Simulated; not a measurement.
# C3H4BLi at 2 levels of theory: results, times and hardware

C3H4BLi has 9 atoms, and is taken here as neutral and with spin multiplicity 1. A run at the r²SCAN-D4/def2-SVP level (85 basis functions) finished in 3.9 s, on 2 threads of an AMD EPYC (Zen 3). Every run below took under ten seconds.

Neighbour distances: C–C 1.23 Å, B–C 1.39 to 1.46 Å, Li–C 1.87 Å, C–H 1.08 Å. No bond of normal length joins C3H2BLi, H and H, which come within 0.81 Å. Single points, run with an electronic-structure code. Hardware for each run: 2 threads of an AMD EPYC (Zen 3).

| Method | Basis | Energy (hartree) | Wall time | Notes |
| --- | --- | --- | --- | --- |
| r²SCAN-D4 | def2-SVP (85 functions) | −148.75198 | 3.9 s | no search from other starts |
| HF | STO-3G (29 functions) | −146.03759 | 0.76 s |  |

No ratio is drawn from the two times, since the runs differ in settings.

The r²SCAN-D4/def2-SVP run was launched with `dft run input.yaml --threads 2 --pin off --max-ram 4350MiB --events-out events.jsonl --progress --plain --runs-dir runs`.

Times are wall-clock times, each measured once on a shared host, where other jobs can slow it. The program was a development build of December 2026, and later builds may differ in speed. Unless noted, its times include a search for a lower state from other starts. The results hold for the settings shown, and need not be converged.
